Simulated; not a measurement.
# CoGe8O16: results and run times by method

The system is a supercell of composition CoGe8O16. A run at the r²SCAN level (25 atoms, 1×1×1 shifted k mesh) needed 13 s, on 8 threads of an Intel Xeon Platinum 8259CL (Cascade Lake). Every run below took under a minute.

Cell: 25 atoms, edges of 6.347, 6.347 and 5.811 Å, angles of 90°, 9.36 Å³ per atom. Single points with forces, computed with an electronic-structure code. Settings: a 1×1×1 shifted k mesh; spin-polarised; total moment held. Hardware for each run: 8 threads of an Intel Xeon Platinum 8259CL (Cascade Lake).
- LDA (plane waves to 420 eV with PAW (an earlier set)): 5.6 s; gap 0.19 eV, largest force 0.612 eV/Å, net moment 1.00 μB
- PBE (plane waves to 550 eV with PAW (an earlier set)): 7.3 s; gap 0.19 eV, largest force 0.033 eV/Å, net moment 1.00 μB
- r²SCAN (plane waves to 500 eV with PAW (an earlier set)): 13 s; gap 0.20 eV, net moment 1.00 μB

No ratio to PBE is drawn for r²SCAN, since the runs differ in settings.

The r²SCAN run was launched with `dft run input.yaml --threads 8 --pin off --max-ram 18841MiB --backend cpu --events-out ev --progress --plain --runs-dir out`.

Each time is the wall time of a single run on a shared host, where other jobs can slow it. The times of the program are those of a development build of December 2026. With spin, its times can include a search for a lower state. Gaps lie between the cell's highest filled and lowest empty level on the k mesh. The 1×1×1 mesh is coarse, and a denser one would cost more. Some runs may not have reached the lowest state. The results hold for the settings shown, and need not be converged.
